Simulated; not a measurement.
# C8H10Ni at 5 levels of theory: results, times and hardware

C8H10Ni has 19 atoms, and is taken here as neutral and with spin multiplicity 3, which need not be its ground state. A run at the PBE0-D4/def2-TZVP level (353 basis functions) took 2.1 min, on 4 threads of an Arm Neoverse N1, building on an earlier run. Every run below took under five minutes.

Neighbour distances: Ni–C 2.08 to 2.20 Å, C–C 1.40 to 1.42 Å, C–H 1.09 to 1.10 Å. Single points, run with an electronic-structure code. Settings: unrestricted; no search from other starts. Each run used 4 threads of an Arm Neoverse N1.

| Method | Basis | Energy (hartree) | Wall time | Notes |
| --- | --- | --- | --- | --- |
| PBE-D4 | def2-TZVP (353 functions) | −1818.66200 | 25 s | started from an earlier run |
| r²SCAN-D4 | def2-TZVP (353 functions) | −1819.10382 | 54 s | started from an earlier run |
| HF | STO-3G (68 functions) | −1795.14996 | 4.6 s |  |
| PBE0-D4 | def2-TZVP (353 functions) | −1818.67831 | 2.1 min | started from an earlier run |
| r²SCANh-D4 | def2-TZVP (353 functions) | −1819.06312 | 3.2 min | started from an earlier run |

No ratio to PBE-D4/def2-TZVP is drawn for r²SCAN-D4/def2-TZVP, PBE0-D4/def2-TZVP or r²SCANh-D4/def2-TZVP, because of a start from an earlier run. ⟨S²⟩ of the unrestricted determinant reaches 3.00, against 2.00 for a pure spin state.

The PBE0-D4/def2-TZVP run was launched with `dft run in.yaml --threads 4 --pin off --events-out ev --progress --plain --max-ram 8704MiB`.

Each time is the wall time of a single run on a shared host, where other jobs can slow it. The times of the program are those of a development build of December 2026. The results hold for the settings shown, and need not be converged.
